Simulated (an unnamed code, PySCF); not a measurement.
# C4H8GeOS: results and run times by method

C4H8GeOS (SMILES C=C([S][GeH3])C(C)=O) has 15 atoms, and is taken here as neutral and with spin multiplicity 1.

Neighbour distances include: Ge–S 2.20 Å, C–S 1.79 Å, C–O 1.21 Å, C–C 1.33 to 1.50 Å. Single points, run with the unnamed code. Hardware for each run: 4 threads of an Arm Neoverse V1.

| Method | Basis | Energy (hartree) | Wall time | Notes |
| --- | --- | --- | --- | --- |
| r²SCAN-D4 | def2-SVP (160 functions) | −2706.92318 | 2.5 s | no search from other starts |
| HF | STO-3G (60 functions) | −2673.03404 | 0.32 s |  |

No cost ratio is given, since the runs differ in settings.

Another geometry was used too. Neighbour distances include: Ge–S 2.21 Å, C–S 1.77 Å, C–O 1.21 Å, C–C 1.33 to 1.50 Å. NMR calculation with field gradients, run with PySCF 2.14.0 (with in-house routines). Settings: pcSseg-1 (190 functions); density fitting; PBE0. Result: mean C shielding 60.7 ppm, mean H shielding 27.55 ppm, HOMO–LUMO gap 5.15 eV.

The r²SCAN-D4/def2-SVP run was launched with `dft run input.yaml --threads 4 --pin off --max-ram 7830MiB --events-out events.jsonl --progress --plain --runs-dir runs`.

Each time is the wall time of a single run on a host shared with other jobs, which makes it rough. The times of the unnamed code are those of a development build of December 2026. Unless noted, its times include a search for a lower state from other starts. The results hold for the settings shown, and need not be converged.
